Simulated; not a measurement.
# The cost of calculations on C4H7N

C4H7N has 12 atoms, and is taken here with a charge of +1 and with spin multiplicity 2. A run at the CCSD(T)/cc-pVDZ level (105 basis functions) finished in 4.0 min, on 1 thread of an Arm Neoverse V1. Every run below took under five minutes.

Neighbour distances: C–N 1.45 Å, C–C 1.20 to 1.45 Å, N–H 1.01 Å, C–H 1.06 to 1.11 Å. Single points, run with an electronic-structure code. Settings: unrestricted. Each run used 1 thread of an Arm Neoverse V1.

| Method | Basis | Energy (hartree) | Correlation energy (hartree) | Wall time | Notes |
| --- | --- | --- | --- | --- | --- |
| BLYP | cc-pVDZ (105 functions) | −210.89544 | – | 19 s |  |
| PBE | cc-pVDZ (105 functions) | −210.71352 | – | 18 s |  |
| HF | cc-pVDZ (105 functions) | −209.64126 | – | 9.3 s |  |
| B3LYP | 6-31G* (89 functions) | −210.97998 | – | 22 s |  |
| MP2 | cc-pVDZ (105 functions) | −210.30289 | −0.66164 | 15 s | 5 frozen orbitals |
| CCSD(T) | cc-pVDZ (105 functions) | −210.38455 | −0.74330 | 4.0 min | 5 frozen orbitals |

No ratio to PBE/cc-pVDZ is drawn for B3LYP/6-31G*, MP2/cc-pVDZ or CCSD(T)/cc-pVDZ, because of different settings or searches for a lower state. MP2/cc-pVDZ gives 89 % of the correlation energy of CCSD(T)/cc-pVDZ.

The CCSD(T)/cc-pVDZ run was launched with `dft run in.yaml --threads 1 --pin off --max-ram 2610MiB --events-out events.jsonl --progress --plain --runs-dir runs`.

Each time is the wall time of a single run on a host shared with other jobs, which makes it rough. The times of the program are those of a development build of December 2026. Unless noted, its times include a search for a lower state from other starts. The results hold for the settings shown, and need not be converged.
